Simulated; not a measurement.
# The cost of calculations on AlBH2Cl

AlBH2Cl has 5 atoms, and is taken here as neutral and with spin multiplicity 2. A run at the CCSD(T)/def2-TZVPP level (143 basis functions) needed 47 s, on 2 threads of an Arm Neoverse V1.

Neighbour distances: Al–Cl 2.52 Å, B–Cl 1.78 Å, B–H 1.19 Å. Single points, run with an electronic-structure code. Settings: def2-TZVPP (143 functions); unrestricted. Each one ran with 2 threads of an Arm Neoverse V1.

| Method | Energy (hartree) | Correlation energy (hartree) | Wall time | Notes |
| --- | --- | --- | --- | --- |
| PBE-D4 | −728.29254 | – | 7.0 s |  |
| r²SCAN-D4 | −728.57507 | – | 18 s |  |
| B3LYP-D4 | −728.70620 | – | 12 s |  |
| PBE0-D4 | −728.35097 | – | 11 s |  |
| ωB97M-V | −728.58846 | – | 38 s |  |
| CCSD(T) | −727.64575 | −0.39855 | 47 s | 11 frozen orbitals |

No ratio to PBE-D4 is drawn for the higher levels, because of different settings or searches for a lower state.

The CCSD(T) run was launched with `dft run in.yaml --threads 2 --pin off --events-out ev --progress --plain --max-ram 4352MiB`.

Times are wall-clock times, each measured once on a shared host, where other jobs can slow it. The program was a development build of December 2026, and later builds may differ in speed. Unless noted, its times include a search for a lower state from other starts. The results hold for the settings shown, and need not be converged.
